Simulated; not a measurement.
# C3H10GeOSi at 3 levels of theory: results, times and hardware

C3H10GeOSi (SMILES O=CC[SiH2][CH2][GeH3]) has 16 atoms, and is taken here as neutral and with spin multiplicity 1. A run at the CCSD(T)/def2-SVP level (156 basis functions) needed 82 s, on 2 threads of an Arm Neoverse V2. Every run below took under five minutes.

Neighbour distances include: Ge–C 1.97 Å, Si–C 1.87 to 1.92 Å, C–O 1.21 Å, C–C 1.49 Å. Single points, computed with an electronic-structure code. Each run used 2 threads of an Arm Neoverse V2.
- MP2 (def2-TZVPP, 354 functions; 18 frozen orbitals): 20 s; energy −2559.80228 hartree, correlation energy −1.13018 hartree
- CCSD(T) (def2-SVP, 156 functions; 18 frozen orbitals): 82 s; energy −2559.11182 hartree, correlation energy −1.02845 hartree

No ratio is drawn from the two times, since the runs differ in settings.

Another geometry was used too. Neighbour distances include: Ge–C 1.99 Å, Si–C 1.89 to 1.94 Å, C–O 1.21 Å, C–C 1.46 Å. Single point, run with an electronic-structure code. Settings: def2-SVP (156 functions); no search from other starts. r²SCAN-D4 took 4.5 s on 2 threads of an Arm Neoverse V2. Result: energy −2561.40291 hartree, HOMO–LUMO gap 4.40 eV.

The CCSD(T)/def2-SVP run was launched with `dft run input.yaml --threads 2 --pin off --max-ram 5220MiB --events-out events.jsonl --progress --plain --runs-dir runs`.

Times are wall-clock times, each measured once on a shared host, where other jobs can slow it. The program was a development build of December 2026, and later builds may differ in speed. Unless noted, its times include a search for a lower state from other starts. Results belong to these settings; their convergence is not shown here.
